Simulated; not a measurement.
# C15H15Br3CrN3: results and run times by method

C15H15Br3CrN3 has 37 atoms, and is taken here with a charge of +1 and with spin multiplicity 5, which need not be its ground state. A run at the PBE0-D4/def2-TZVP level (837 basis functions) took 41 s, on one NVIDIA H100 GPU and 2 threads of an AMD EPYC 7R13 (Zen 3). Every run below took under a minute.

Neighbour distances include: Cr–Br 2.44 to 2.45 Å, Cr–N 2.14 to 2.19 Å, C–N 1.35 Å, C–C 1.40 Å. Single points, computed with an electronic-structure code. Settings: def2-TZVP (837 functions); unrestricted; no search from other starts; density fitting. Each one ran with one NVIDIA H100 GPU and 2 threads of an AMD EPYC 7R13 (Zen 3).
- PBE-D4 (started from an earlier run): 25 s; energy −9509.78961 hartree
- r²SCAN-D4 (started from an earlier run): 27 s; energy −9511.59106 hartree
- PBE0-D4: 41 s; energy −9510.09146 hartree

No ratio to PBE-D4 is drawn for r²SCAN-D4 or PBE0-D4, because of different settings or a start from an earlier run.

The PBE0-D4 run was launched with `dft run in.yaml --threads 2 --pin off --events-out ev --progress --plain --max-ram 32768MiB --backend cuda --devices 0, --max-vram 18GiB`.

Each time is the wall time of a single run on a shared host, where other jobs can slow it. Other jobs may have used the GPU too. The program was a development build of December 2026, and later builds may differ in speed. The results hold for the settings shown, and need not be converged.
